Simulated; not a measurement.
BaCd23S24 at 2 levels of theory: results, times and hardware

The system is a supercell of composition BaCd23S24. A run at the r²SCAN level (48 atoms, 3×2×2 k mesh) finished in 5.2 min, on 4 threads of an Arm Neoverse V2.

Starting cell: 48 atoms, edges of 8.300, 12.450 and 13.474 Å, angles of 90°, 90° and 120°, 25.12 Å³ per atom. Relaxation of the atoms, run with an electronic-structure code. Further output: populations, fields on a grid and field gradients. Settings: plane waves to 420 eV with PAW; a 3×2×2 k mesh; no spin polarisation. PBE took 29 min on 4 threads of an Arm Neoverse V2. Result: gap 1.24 eV.

Cell: 48 atoms, edges of 8.300, 12.450 and 13.474 Å, angles of 90°, 90° and 120°, 25.12 Å³ per atom. Its atoms' positions may differ from those above. Single point with forces, stress, populations, fields on a grid and field gradients, run with an electronic-structure code. Settings: plane waves to 500 eV with PAW; a 3×2×2 k mesh; no spin polarisation. r²SCAN took 5.2 min on 4 threads of an Arm Neoverse V2. Result: gap 1.70 eV, pressure 1.4 GPa, largest force 0.103 eV/Å.

The r²SCAN run was launched with:
    dft run input.yaml --threads 4 --pin off --max-ram 10240MiB --backend cpu --events-out ev --progress --plain --runs-dir out

Times are wall-clock times, each measured once on a host shared with other jobs, which makes it rough. The times of the program are those of a development build of December 2026. Gaps lie between the cell's highest filled and lowest empty level on the k mesh. Results belong to these settings; their convergence is not shown here.
